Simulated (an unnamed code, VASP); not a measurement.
# KPH2O4: results and run times by method

The system is a crystal of composition KPH2O4. A run at the r²SCAN level (16 atoms, 4×4×5 k mesh) took 22 min in VASP, with 1 MPI rank on an Intel Xeon Platinum 8559C (Emerald Rapids).

Starting cell: 16 atoms, space group C222_1, edges of 7.591, 7.591 and 4.598 Å, angles of 90°, 90° and 132.4°, 12.22 Å³ per atom. Relaxation of the atoms, computed with the unnamed code. Further output: populations, fields on a grid and field gradients. Settings: plane waves to 420 eV with PAW; a 4×4×5 k mesh; no spin polarisation. PBE result: gap 5.52 eV.

Cell: 16 atoms, space group C222_1, edges of 7.591, 7.591 and 4.598 Å, angles of 90°, 90° and 132.4°, 12.22 Å³ per atom. Single point with forces, stress and field gradients, run with VASP 6.6.1. Settings: plane waves to 520 eV with PAW (H, K_sv, O, P); a 4×4×5 k mesh; no spin polarisation. r²SCAN took 22 min with 1 MPI rank on an Intel Xeon Platinum 8559C (Emerald Rapids). Result: gap 6.13 eV, pressure −3.5 GPa, largest force 0.685 eV/Å.

The forces show that the atoms are well away from equilibrium. The time of r²SCAN includes a first step with PBE, which took 6.8 min.

Each step of the r²SCAN run was launched with `mpirun -np 1 vasp_std > vasp.out`.

Times are wall-clock times, each measured once on a host shared with other jobs, which makes it rough. Gaps are read on the k mesh, which can miss the band edges. The results hold for the settings shown, and need not be converged.
